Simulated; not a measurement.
# Timings for CaI2: PBE, G₀W₀@PBE and more

The system is a crystal of composition CaI2. A run at the G₀W₀@PBE level (3 atoms, 4×4×4 k mesh) needed 14 min, on 2 threads of an Arm Neoverse V1.

Cell: 3 atoms, space group R-3m, edges of 7.467 Å, angles of 34.8°, 40.44 Å³ per atom. Single points, computed with an electronic-structure code. Settings: no spin polarisation.

| Method | Basis | k mesh | Gap (eV) | Pressure (GPa) | Largest force (eV/Å) | Wall time | Hardware | Notes |
| --- | --- | --- | --- | --- | --- | --- | --- | --- |
| PBE | PAW, 420 eV | 4×4×4 | 3.41 | 1.0 | 0.005 | 1.6 s | 4 threads, Arm Neoverse N1 | also forces and stress |
| r²SCAN | PAW, 500 eV | 6×6×6 | 3.88 | 0.6 | 0.014 | 9.1 s | 2 threads, Arm Neoverse V1 | also forces, stress and bands on a path |
| HSE06 | PAW, 420 eV | 4×4×4 | 4.49 | 0.8 | 0.051 | 43 s | 4 threads, Arm Neoverse N1 | also forces and stress |
| G₀W₀@PBE | PAW, 420 eV | 4×4×4 | 5.76 | – | – | 14 min | 2 threads, Arm Neoverse V1 | 456 empty bands; screening to 140 eV; contour deformation |

With matching settings and hardware, HSE06 took about 27 times as long as PBE. No ratio to PBE is drawn for r²SCAN or G₀W₀@PBE, since the runs differ in hardware and settings. The gap is 1.08 eV wider with HSE06 than with PBE. The 5.76 eV of G₀W₀@PBE is a quasiparticle gap; its starting point has 3.41 eV.

The G₀W₀@PBE run was launched with `dft run input.yaml --threads 2 --pin off --max-ram 3686MiB --backend cpu --events-out ev --progress --plain --runs-dir out`.

Times are wall-clock times, each measured once on a host shared with other jobs, which makes it rough. The program was a development build of December 2026, and later builds may differ in speed. Gaps are read on the k mesh, which can miss the band edges. Results belong to these settings; their convergence is not shown here.
